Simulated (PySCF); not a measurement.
# What M06-2X and PBE0 cost for C3H6F2NO

C3H6F2NO (SMILES C[N-]C(O)C(F)F) has 13 atoms, and is taken here with a charge of −1 and with spin multiplicity 1. An NMR calculation at the PBE0/pcSseg-1 level (149 basis functions) needed 17 s in PySCF, on 1 thread of an Intel Xeon Platinum 8375C (Ice Lake). Every run below took under a minute.

Neighbour distances include: C–F 1.36 to 1.37 Å, C–O 1.48 Å, C–N 1.37 to 1.42 Å, C–C 1.52 Å. NMR calculation, computed with PySCF 2.14.0 (with in-house routines). Settings: pcSseg-1 (149 functions); density fitting. PBE0 took 17 s on 1 thread of an Intel Xeon Platinum 8375C (Ice Lake). Result: mean C shielding 92.5 ppm, mean H shielding 28.55 ppm, HOMO–LUMO gap 5.93 eV.

The geometry is the same as above. Single point, computed with PySCF 2.14.0 (with in-house routines). Settings: ma-def2-SVP (156 functions); density fitting. M06-2X took 22 s on 1 thread of an Intel Xeon Platinum 8375C (Ice Lake). Result: energy −447.08389 hartree, HOMO–LUMO gap 5.77 eV.

Times are wall-clock times, each measured once on a shared host, where other jobs can slow it. Results belong to these settings; their convergence is not shown here.
